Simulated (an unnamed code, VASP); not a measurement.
# In2PN: results and run times by method

The system is a crystal of composition In2PN. A run at the HSE06 level (4 atoms, 6×6×4 k mesh) took 2.2 h in VASP, with 1 MPI rank on an Intel Xeon (Emerald Rapids).

Cell: 4 atoms, space group P3m1, edges of 3.842, 3.842 and 6.376 Å, angles of 90°, 90° and 120°, 20.37 Å³ per atom. Single points with forces and stress, computed with VASP 6.6.1. Settings: a 6×6×4 k mesh; no spin polarisation.
- PBE (plane waves to 600 eV with PAW (In_d, N, P); also fields on a grid): 61 s with 1 MPI rank on an Intel Xeon Platinum 8481C (Sapphire Rapids); no gap, pressure 2.6 GPa, largest force 0.083 eV/Å
- r²SCAN (plane waves to 660 eV with PAW (In_d, N, P)): 4.0 min with 1 MPI rank on an Intel Xeon; no gap, pressure 0.1 GPa, largest force 0.068 eV/Å
- HSE06 (plane waves to 520 eV with PAW (In_d, N, P)): 2.2 h with 1 MPI rank on an Intel Xeon (Emerald Rapids); no gap, pressure −0.6 GPa, largest force 0.051 eV/Å

No ratio to PBE is drawn for r²SCAN or HSE06, since the runs differ in hardware and settings. The times of r²SCAN and HSE06 include a first step with PBE, which took 48 s and 28 s.

Starting cell: 8 atoms, space group P3m1, edges of 3.891, 3.891 and 12.768 Å, angles of 90°, 90° and 120°, 20.92 Å³ per atom. Relaxation of cell and atoms, computed with the unnamed code. Settings: plane waves to 500 eV with PAW; a 12×12×2 k mesh; no spin polarisation; r²SCAN. Result: relaxed volume 20.31 Å³/atom, no gap.

Each step of the HSE06 run was launched with `mpirun -np 1 vasp_std > vasp.out`.

Each time is the wall time of a single run on a host shared with other jobs, which makes it rough. The unnamed code was a development build of December 2026. Results belong to these settings; their convergence is not shown here.
